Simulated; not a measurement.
Timings for Na2Li3: PBE, CCSD(T) and more

Na2Li3 has 5 atoms, and is taken here with a charge of +1 and with spin multiplicity 1. A run at the CCSD(T)/def2-TZVPP level (121 basis functions) took 7.5 s, on 4 threads of an Arm Neoverse V2, building on an earlier run. Every run below took under ten seconds.

Neighbour distances: Na–Li 3.38 to 3.40 Å, Li–Li 2.76 to 2.77 Å. Single points, computed with an electronic-structure code. Settings: no search from other starts; started from an earlier run. Each one ran with 4 threads of an Arm Neoverse V2.

Method   Basis                       Energy (hartree)  Correlation energy (hartree)  HOMO–LUMO gap (eV)  Wall time  Notes
PBE      def2-TZVP (106 functions)   −346.67412        –                             0.84                0.75 s
r²SCAN   def2-TZVP (106 functions)   −346.88833        –                             1.01                1.9 s      also forces
HF       def2-TZVP (106 functions)   −345.90060        –                             4.71                0.25 s
HSE06    def2-TZVP (106 functions)   −346.70238        –                             1.19                0.90 s
r²SCANh  def2-TZVP (106 functions)   −346.88251        –                             1.38                1.6 s
ωB97M-V  def2-TZVP (106 functions)   −346.90240        –                             4.25                3.4 s
MP2      def2-TZVP (106 functions)   −346.36351        −0.46289                      –                   0.45 s     2 frozen orbitals
RPA@PBE  def2-TZVP (106 functions)   −346.67474        −0.78926                      –                   1.4 s      2 frozen orbitals
CCSD(T)  def2-TZVPP (121 functions)  −346.42114        −0.51838                      –                   7.5 s      2 frozen orbitals

No ratio to PBE/def2-TZVP is drawn for the higher levels, because of different settings or a start from an earlier run.

The CCSD(T)/def2-TZVPP run was launched with:
    dft run in.yaml --threads 4 --pin off --events-out ev --progress --plain --max-ram 3916MiB

Times are wall-clock times, each measured once on a host shared with other jobs, which makes it rough. The times of the program are those of a development build of December 2026. Results belong to these settings; their convergence is not shown here.
